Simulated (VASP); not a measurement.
# How long does r²SCAN take for CsInF3?

The system is a crystal of composition CsInF3. A run at the r²SCAN level (5 atoms, 5×5×5 shifted k mesh) took 4.6 min in VASP, with 1 MPI rank on an Intel Xeon Platinum 8259CL (Cascade Lake). Every run below took under five minutes.

Cell: 5 atoms, space group Pm-3m, edges of 4.674 Å, angles of 90°, 20.43 Å³ per atom. Single points, computed with VASP 6.6.1. Settings: no spin polarisation.
- PBEsol (plane waves to 600 eV with PAW (Cs_sv, F, In_d); 5×5×5 mesh): 27 s with 1 MPI rank on an Intel Xeon; no gap, pressure −2.7 GPa
- r²SCAN (plane waves to 660 eV with PAW (Cs_sv, F, In_d); 5×5×5 shifted mesh): 4.6 min with 1 MPI rank on an Intel Xeon Platinum 8259CL (Cascade Lake); no gap, pressure −2.5 GPa

No cost ratio is given, since the runs differ in hardware and settings. The time of r²SCAN includes a first step with PBE, which took 56 s.

Each step of the r²SCAN run was launched with `mpirun -np 1 vasp_std > vasp.out`.

Each time is the wall time of a single run on a host shared with other jobs, which makes it rough. The results hold for the settings shown, and need not be converged.
